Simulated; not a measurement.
# How long does r²SCAN take for K4CaW3O12?

The system is a crystal of composition K4CaW3O12. A run at the r²SCAN level (20 atoms, 4×4×4 k mesh) took 55 s, on 1 thread of an Arm Neoverse V1. Every run below took under a minute.

Cell: 20 atoms, space group Im-3m, edges of 7.107 Å, angles of 109.5°, 13.82 Å³ per atom. Single points with forces, stress, populations and field gradients, computed with an electronic-structure code. Settings: a 4×4×4 k mesh; no spin polarisation. Hardware for each run: 1 thread of an Arm Neoverse V1.
- PBE (plane waves to 420 eV with PAW): 24 s; gap 2.08 eV, pressure −3.8 GPa, largest force 0.762 eV/Å
- r²SCAN (plane waves to 500 eV with PAW; also fields on a grid): 55 s; gap 2.35 eV, pressure −8.6 GPa, largest force 1.250 eV/Å

No ratio is drawn from the two times, since the runs differ in settings. The forces show that the atoms are well away from equilibrium.

The r²SCAN run was launched with `dft run input.yaml --threads 1 --pin off --max-ram 2560MiB --backend cpu --events-out ev --progress --plain --runs-dir out`.

Each time is the wall time of a single run on a shared host, where other jobs can slow it. The times of the program are those of a development build of December 2026. Gaps are read on the k mesh, which can miss the band edges. Results belong to these settings; their convergence is not shown here.
